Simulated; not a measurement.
# AlSi2H4F2: results and run times by method

AlSi2H4F2 (SMILES [F][Al-]([F])([SiH2+])[SiH2+]) has 9 atoms, and is taken here with a charge of +1 and with spin multiplicity 1. A run at the r²SCAN-D4/def2-SVP level (102 basis functions) took 1.8 s, on 2 threads of an Intel Xeon Platinum 8259CL (Cascade Lake). Every run below took under ten seconds.

Neighbour distances: Al–Si 2.50 Å, Al–F 1.65 Å, Si–H 1.48 Å. Single points, run with an electronic-structure code. Each run used 2 threads of an Intel Xeon Platinum 8259CL (Cascade Lake).
- r²SCAN-D4 (def2-SVP, 102 functions; no search from other starts): 1.8 s; energy −1022.69063 hartree, HOMO–LUMO gap 2.75 eV
- HF (STO-3G, 41 functions): 0.30 s; energy −1008.48264 hartree

No cost ratio is given, since the runs differ in settings.

The r²SCAN-D4/def2-SVP run was launched with `dft run input.yaml --threads 2 --pin off --max-ram 4350MiB --events-out events.jsonl --progress --plain --runs-dir runs`.

Each time is the wall time of a single run on a host shared with other jobs, which makes it rough. The program was a development build of December 2026, and later builds may differ in speed. Unless noted, its times include a search for a lower state from other starts. Results belong to these settings; their convergence is not shown here.
